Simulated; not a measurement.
# Si6O at 8 levels of theory: results, times and hardware

Si6O has 7 atoms, and is taken here with a charge of +1 and with spin multiplicity 2. A run at the CCSD(T)/def2-SVP level (122 basis functions) finished in 23 s, on 4 threads of an Arm Neoverse V2, building on an earlier run.

Neighbour distances: Si–Si 2.40 to 2.56 Å, Si–O 1.80 to 1.88 Å. Single points, computed with an electronic-structure code. Settings: unrestricted; no search from other starts. Each run used 4 threads of an Arm Neoverse V2.

| Method | Basis | Energy (hartree) | Correlation energy (hartree) | Wall time | Notes |
| --- | --- | --- | --- | --- | --- |
| PBE-D4 | def2-TZVP (253 functions) | −1811.06903 | – | 7.5 s | started from an earlier run; also forces |
| r²SCAN-D4 | def2-TZVP (253 functions) | −1811.78835 | – | 21 s | started from an earlier run |
| HF | STO-3G (59 functions) | −1787.17127 | – | 0.65 s |  |
| HSE06-D4 | def2-TZVP (253 functions) | −1811.14890 | – | 17 s | started from an earlier run |
| PBE0-D4 | def2-TZVP (253 functions) | −1811.18906 | – | 19 s | started from an earlier run |
| ωB97M-V | def2-TZVP (253 functions) | −1811.84540 | – | 58 s | started from an earlier run |
| MP2 | def2-TZVP (253 functions) | −1809.05479 | −0.88341 | 15 s | 31 frozen orbitals; started from an earlier run |
| CCSD(T) | def2-SVP (122 functions) | −1808.25447 | −0.79987 | 23 s | 31 frozen orbitals; started from an earlier run |

No ratio to PBE-D4/def2-TZVP is drawn for the higher levels, since the runs differ in settings. ⟨S²⟩ of the unrestricted determinant reaches 1.39, against 0.75 for a pure spin state. The T1 diagnostic reaches 0.065, so coupled cluster is less dependable here than usual.

The CCSD(T)/def2-SVP run was launched with `dft run in.yaml --threads 4 --pin off --events-out ev --progress --plain --max-ram 4787MiB`.

Each time is the wall time of a single run on a shared host, where other jobs can slow it. The times of the program are those of a development build of December 2026. Results belong to these settings; their convergence is not shown here.
